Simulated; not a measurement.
# What PBE and G₀W₀@PBE cost for RbKF2

The system is a crystal of composition RbKF2. A run at the G₀W₀@PBE level (4 atoms, 4×4×4 k mesh) took 2.0 min, on 2 threads of an Arm Neoverse V1. Every run below took under five minutes.

Cell: 4 atoms, space group P4/mmm, edges of 3.886, 3.886 and 5.493 Å, angles of 90°, 20.74 Å³ per atom. Single points, run with an electronic-structure code. Settings: no spin polarisation. Each run used 2 threads of an Arm Neoverse V1.
- PBE (plane waves to 420 eV with PAW; 6×6×6 mesh; also forces, stress and bands on a path): 3.7 s; gap 5.76 eV, pressure 1.7 GPa
- r²SCAN (plane waves to 500 eV with PAW; 6×6×6 mesh; also forces, stress and bands on a path): 6.9 s; gap 6.40 eV, pressure 0.0 GPa
- HSE06 (plane waves to 420 eV with PAW; 4×4×4 mesh; also forces, stress and bands on a path): 42 s; gap 7.70 eV, pressure 0.9 GPa
- PBE0 (plane waves to 420 eV with PAW; 4×4×4 mesh; also forces, stress and bands on a path): 42 s; gap 8.47 eV, pressure 0.8 GPa
- G₀W₀@PBE (plane waves to 420 eV with PAW; 4×4×4 mesh; 247 empty bands; screening to 120 eV; contour deformation): 2.0 min; gap 8.95 eV

No ratio to PBE is drawn for the higher levels, since the runs differ in settings. The 8.95 eV of G₀W₀@PBE is a quasiparticle gap; its starting point has 5.76 eV.

Starting cell: 4 atoms, space group P4/mmm, edges of 3.959, 3.959 and 5.596 Å, angles of 90°, 21.93 Å³ per atom. Relaxation of cell and atoms, computed with an electronic-structure code. Settings: plane waves to 500 eV with PAW; a 6×6×4 k mesh; no spin polarisation. r²SCAN took 18 s on 2 threads of an Arm Neoverse V1. Result: relaxed volume 20.74 Å³/atom, gap 6.40 eV.

The G₀W₀@PBE run was launched with `dft run input.yaml --threads 2 --pin off --max-ram 2211MiB --backend cpu --events-out ev --progress --plain --runs-dir out`.

Times are wall-clock times, each measured once on a shared host, where other jobs can slow it. The program was a development build of December 2026, and later builds may differ in speed. Gaps are read on the k mesh, which can miss the band edges. The results hold for the settings shown, and need not be converged.
